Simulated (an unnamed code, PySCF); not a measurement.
# Timings for C7H7OS: r²SCAN, PBE0 and more

C7H7OS (SMILES C=CC(=C)c1co[cH+]s1) has 16 atoms, and is taken here with a charge of +1 and with spin multiplicity 1.

Neighbour distances: C–S 1.68 to 1.75 Å, C–O 1.29 to 1.33 Å, C–C 1.33 to 1.47 Å, C–H 1.08 Å. Single points, computed with the unnamed code. Hardware for each run: 4 threads of an Arm Neoverse V1.

| Method | Basis | Energy (hartree) | Wall time | Notes |
| --- | --- | --- | --- | --- |
| r²SCAN-D4 | def2-SVP (165 functions) | −743.43270 | 3.0 s | no search from other starts |
| HF | STO-3G (56 functions) | −732.65793 | 0.28 s |  |

No cost ratio is given, since the runs differ in settings.

Neighbour distances: C–S 1.68 to 1.75 Å, C–O 1.29 to 1.33 Å, C–C 1.33 to 1.47 Å, C–H 1.08 Å. NMR calculation with field gradients and a triplet excitation, run with PySCF 2.14.0 (with in-house routines). Settings: pcSseg-1 (195 functions); density fitting; PBE0. Result: mean C shielding 35.8 ppm, mean H shielding 24.26 ppm, HOMO–LUMO gap 3.45 eV.

The r²SCAN-D4/def2-SVP run was launched with `dft run input.yaml --threads 4 --pin off --max-ram 7830MiB --events-out events.jsonl --progress --plain --runs-dir runs`.

Each time is the wall time of a single run on a shared host, where other jobs can slow it. The unnamed code was a development build of December 2026, and later builds may differ in speed. Unless noted, its times include a search for a lower state from other starts. The results hold for the settings shown, and need not be converged.
